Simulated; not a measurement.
# Timings for Ge3Si3H14: BLYP, CCSD(T) and more

Ge3Si3H14 (SMILES [GeH3][SiH2][SiH2][SiH2][GeH2][GeH3]) has 20 atoms, and is taken here as neutral and with spin multiplicity 1. A run at the CCSD(T)/def2-TZVPP level (466 basis functions) needed 43 s, on one NVIDIA H100 GPU and 4 threads of an AMD EPYC 7R13 (Zen 3). Every run below took under a minute.

Neighbour distances include: Ge–Ge 2.43 Å, Ge–Si 2.38 Å, Si–Si 2.34 Å, Ge–H 1.54 Å. Single points, run with an electronic-structure code. Each one ran with one NVIDIA H100 GPU and 4 threads of an AMD EPYC 7R13 (Zen 3).

| Method | Basis | Energy (hartree) | Correlation energy (hartree) | HOMO–LUMO gap (eV) | Dipole (D) | Wall time | Notes |
| --- | --- | --- | --- | --- | --- | --- | --- |
| BLYP-D4 | def2-TZVPP (466 functions) | −7108.10059 | – | 5.44 | – | 6.0 s |  |
| revPBE-D4 | def2-TZVPP (466 functions) | −7107.32872 | – | 5.47 | – | 5.0 s |  |
| B97M-V | def2-TZVPP (466 functions) | −7106.56989 | – | 5.76 | – | 5.0 s |  |
| r²SCAN-D4 | def2-TZVPP (466 functions) | −7107.83926 | – | 5.85 | 0.18 | 5.5 s | also forces |
| BHLYP-D4 | def2-TZVPP (466 functions) | −7107.90436 | – | 9.01 | – | 2.9 s |  |
| HSE06-D4 | def2-TZVPP (466 functions) | −7106.78230 | – | 6.46 | – | 3.4 s |  |
| PBE0-D4 | def2-TZVPP (466 functions) | −7106.80359 | – | 7.20 | – | 3.2 s |  |
| B2PLYP | def2-TZVPP (466 functions) | −7106.44786 | – | – | – | 5.5 s | 42 frozen orbitals |
| MP2 | def2-QZVPP (897 functions) | −7103.23035 | −1.99706 | – | – | 15 s | 42 frozen orbitals |
| RPA@PBE | def2-TZVPP (466 functions) | −7103.01012 | −2.06554 | – | – | 6.0 s | 42 frozen orbitals |
| CCSD(T) | def2-TZVPP (466 functions) | −7102.39949 | −1.31832 | – | – | 43 s | 42 frozen orbitals |

No ratio to BLYP-D4/def2-TZVPP is drawn for the higher levels, because of different settings or a GPU on a shared host.

The CCSD(T)/def2-TZVPP run was launched with `dft run in.yaml --threads 4 --pin off --events-out ev --progress --plain --max-ram 66560MiB --backend cuda --devices 0, --max-vram 37GiB`.

Times are wall-clock times, each measured once on a shared host, where other jobs can slow it. Other jobs may have used the GPU too. The program was a development build of December 2026, and later builds may differ in speed. Unless noted, its times include a search for a lower state from other starts. Results belong to these settings; their convergence is not shown here.
